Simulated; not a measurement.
# MoHSF5: results and run times by method

MoHSF5 has 8 atoms, and is taken here as neutral and with spin multiplicity 3, which need not be its ground state. A run at the PBE0-D4/def2-TZVP level (238 basis functions) needed 18 s, on 4 threads of an Intel Xeon Platinum 8488C (Sapphire Rapids).

Neighbour distances: Mo–S 2.37 Å, Mo–F 1.83 to 1.85 Å, S–H 1.35 Å. Single points, run with an electronic-structure code. Settings: def2-TZVP (238 functions); unrestricted; no search from other starts; core potential. Each run used 4 threads of an Intel Xeon Platinum 8488C (Sapphire Rapids).
- PBE-D4 (started from an earlier run): 4.8 s; energy −966.00878 hartree
- r²SCAN-D4 (started from an earlier run): 14 s; energy −966.42262 hartree
- PBE0-D4: 18 s; energy −965.96068 hartree

No ratio to PBE-D4 is drawn for r²SCAN-D4 or PBE0-D4, because of different settings or a start from an earlier run.

The PBE0-D4 run was launched with `dft run in.yaml --threads 4 --pin off --events-out ev --progress --plain --max-ram 4787MiB`.

Times are wall-clock times, each measured once on a host shared with other jobs, which makes it rough. The times of the program are those of a development build of December 2026. The results hold for the settings shown, and need not be converged.
